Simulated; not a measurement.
# CH9BOSi2 at 8 levels of theory: results, times and hardware

CH9BOSi2 (SMILES C[SiH2]BO[SiH3]) has 14 atoms, and is taken here as neutral and with spin multiplicity 1. A run at the CCSD(T)/def2-TZVPP level (303 basis functions) finished in 3.7 min, on 4 threads of an AMD EPYC 9B45 (Zen 5). Every run below took under five minutes.

Neighbour distances include: Si–O 1.66 Å, Si–C 1.88 Å, B–Si 2.03 Å, B–O 1.35 Å. Single points, run with an electronic-structure code. Hardware for each run: 4 threads of an AMD EPYC 9B45 (Zen 5).

| Method | Basis | Energy (hartree) | Correlation energy (hartree) | HOMO–LUMO gap (eV) | Dipole (D) | Wall time | Notes |
| --- | --- | --- | --- | --- | --- | --- | --- |
| PBE-D4 | def2-TZVPP (303 functions) | −722.22892 | – | 3.99 | 1.22 | 1.6 s | also forces |
| r²SCAN-D4 | def2-TZVPP (303 functions) | −722.58375 | – | 4.52 | 1.20 | 2.5 s | also forces |
| B3LYP-D4 | def2-TZVPP (303 functions) | −722.79539 | – | 5.83 | 1.25 | 2.9 s | also forces |
| PBE0-D4 | def2-TZVPP (303 functions) | −722.30794 | – | 6.21 | – | 1.8 s |  |
| ωB97X-V | def2-TZVPP (303 functions) | −722.58777 | – | 10.74 | – | 4.1 s |  |
| B2PLYP | def2-TZVPP (303 functions) | −722.36005 | – | – | – | 3.2 s | 13 frozen orbitals |
| MP2 | def2-QZVPP (581 functions) | −721.52124 | −0.81687 | – | – | 14 s | 13 frozen orbitals |
| CCSD(T) | def2-TZVPP (303 functions) | −721.53632 | −0.85739 | – | – | 3.7 min | 13 frozen orbitals |

With matching settings and hardware, r²SCAN-D4/def2-TZVPP took about 1.6 times as long as PBE-D4/def2-TZVPP, and B3LYP-D4/def2-TZVPP about 1.9 times. No ratio to PBE-D4/def2-TZVPP is drawn for the other higher levels, since the runs differ in settings.

The CCSD(T)/def2-TZVPP run was launched with `dft run in.yaml --threads 4 --pin off --events-out ev --progress --plain --max-ram 10444MiB`.

Each time is the wall time of a single run on a host shared with other jobs, which makes it rough. The program was a development build of December 2026, and later builds may differ in speed. Unless noted, its times include a search for a lower state from other starts. Results belong to these settings; their convergence is not shown here.
